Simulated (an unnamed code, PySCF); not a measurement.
# C5H5BrNP at 3 levels of theory: results, times and hardware

C5H5BrNP (SMILES C=Cn1ccpc1Br) has 13 atoms, and is taken here as neutral and with spin multiplicity 1. A TDDFT calculation at the PBE0/def2-SVPD level (225 basis functions) took 38 s in PySCF, on 1 thread of an AMD EPYC 7R13 (Zen 3).

Neighbour distances include: C–Br 1.89 Å, C–P 1.72 to 1.76 Å, C–N 1.37 to 1.39 Å, C–C 1.33 to 1.36 Å. TDDFT calculations with polarisability, computed with PySCF 2.14.0 (with in-house routines). Settings: def2-SVPD (225 functions); density fitting.

| Method | Lowest singlet excitation (eV) | HOMO–LUMO gap (eV) | Wall time | Hardware | Notes |
| --- | --- | --- | --- | --- | --- |
| PBE | 3.88 | 3.26 | 89 s | 1 thread, Arm Neoverse N1 | 6 singlets and 5 triplets; Tamm–Dancoff |
| PBE0 | 4.33 | 5.03 | 38 s | 1 thread, AMD EPYC 7R13 (Zen 3) | 6 singlets and 2 triplets; also fields on a grid |

No cost ratio is given, since the runs differ in hardware and settings.

Neighbour distances include: C–Br 1.89 Å, C–P 1.72 to 1.76 Å, C–N 1.37 to 1.39 Å, C–C 1.33 to 1.36 Å. Single point, computed with the unnamed code. Settings: def2-SVP (159 functions); no search from other starts. r²SCAN-D4 result: energy −3162.98872 hartree.

The r²SCAN-D4/def2-SVP run was launched with `dft run input.yaml --threads 4 --pin off --max-ram 7830MiB --events-out events.jsonl --progress --plain --runs-dir runs`.

Times are wall-clock times, each measured once on a host shared with other jobs, which makes it rough. The unnamed code was a development build of December 2026. The results hold for the settings shown, and need not be converged.
